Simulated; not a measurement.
CuIn5Te8 at 4 levels of theory: results, times and hardware

The system is a crystal of composition CuIn5Te8. A run at the HSE06 level (14 atoms, 2×2×2 k mesh) needed 2.2 min, on one NVIDIA H100 GPU and 2 threads of an AMD EPYC 7R13 (Zen 3). Every run below took under five minutes.

Cell: 14 atoms, space group C2, edges of 7.667, 7.667 and 8.837 Å, angles of 90°, 90° and 109.6°, 34.96 Å³ per atom. Single points with forces, stress and bands on a path, run with an electronic-structure code. Settings: no spin polarisation. Each one ran with one NVIDIA H100 GPU and 2 threads of an AMD EPYC 7R13 (Zen 3).

Method  Basis        k mesh  Gap (eV)  Pressure (GPa)  Largest force (eV/Å)  Wall time  Notes
PBE     PAW, 420 eV  4×4×4   0.25      1.2             0.210                 13 s
r²SCAN  PAW, 500 eV  4×4×4   0.53      0.0             0.001                 17 s
HSE06   PAW, 420 eV  2×2×2   0.98      0.0             0.282                 2.2 min    also fields on a grid
PBE0    PAW, 420 eV  2×2×2   1.62      −0.2            0.303                 2.2 min

No ratio to PBE is drawn for r²SCAN, HSE06 or PBE0, since the runs differ in settings.

Starting cell: 14 atoms, space group C2, edges of 7.736, 7.736 and 8.904 Å, angles of 90.1°, 90.1° and 109.7°, 35.83 Å³ per atom. Relaxation of cell and atoms, computed with an electronic-structure code. Further output: fields on a grid. Settings: plane waves to 500 eV with PAW; a 4×4×4 k mesh; no spin polarisation. r²SCAN took 39 s on one NVIDIA H100 GPU and 2 threads of an AMD EPYC 7R13 (Zen 3). Result: relaxed volume 34.96 Å³/atom, gap 0.53 eV.

Each time is the wall time of a single run on a host shared with other jobs, which makes it rough. Other jobs may have used the GPU too. The times of the program are those of a development build of December 2026. Gaps are read on the k mesh, which can miss the band edges. Results belong to these settings; their convergence is not shown here.
